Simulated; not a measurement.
# How long does CCSD(T) take for AlSi2H2Te?

AlSi2H2Te (SMILES [AlH2-]1[Si]2=[Si][Te+]12) has 6 atoms, and is taken here as neutral and with spin multiplicity 2. A run at the CCSD(T)/def2-SVP level (90 basis functions) finished in 18 s, on 2 threads of an Arm Neoverse V2. Every run below took under a minute.

Neighbour distances include: Si–Te 2.62 to 2.69 Å, Al–Te 2.82 Å, Si–Si 2.26 Å, Al–Si 2.48 Å. Single points, computed with an electronic-structure code. Settings: unrestricted; core potential. Hardware for each run: 2 threads of an Arm Neoverse V2.

| Method | Basis | Energy (hartree) | Correlation energy (hartree) | Wall time | Notes |
| --- | --- | --- | --- | --- | --- |
| MP2 | def2-TZVPP (204 functions) | −1088.70001 | −0.75161 | 21 s | 19 frozen orbitals |
| CCSD(T) | def2-SVP (90 functions) | −1088.06294 | −0.41183 | 18 s | 19 frozen orbitals |

No cost ratio is given, since the runs differ in settings.

Another geometry was used too. Neighbour distances include: Si–Te 2.64 to 2.89 Å, Al–Te 2.60 Å, Si–Si 2.25 Å, Al–Si 2.44 Å. Single point, computed with an electronic-structure code. Settings: def2-SVP (90 functions); unrestricted; no search from other starts; core potential. r²SCAN-D4 took 4.8 s on 2 threads of an Arm Neoverse V2. Result: energy −1090.37677 hartree.

The CCSD(T)/def2-SVP run was launched with `dft run input.yaml --threads 2 --pin off --max-ram 4350MiB --events-out events.jsonl --progress --plain --runs-dir runs`.

Each time is the wall time of a single run on a host shared with other jobs, which makes it rough. The program was a development build of December 2026, and later builds may differ in speed. Unless noted, its times include a search for a lower state from other starts. The results hold for the settings shown, and need not be converged.
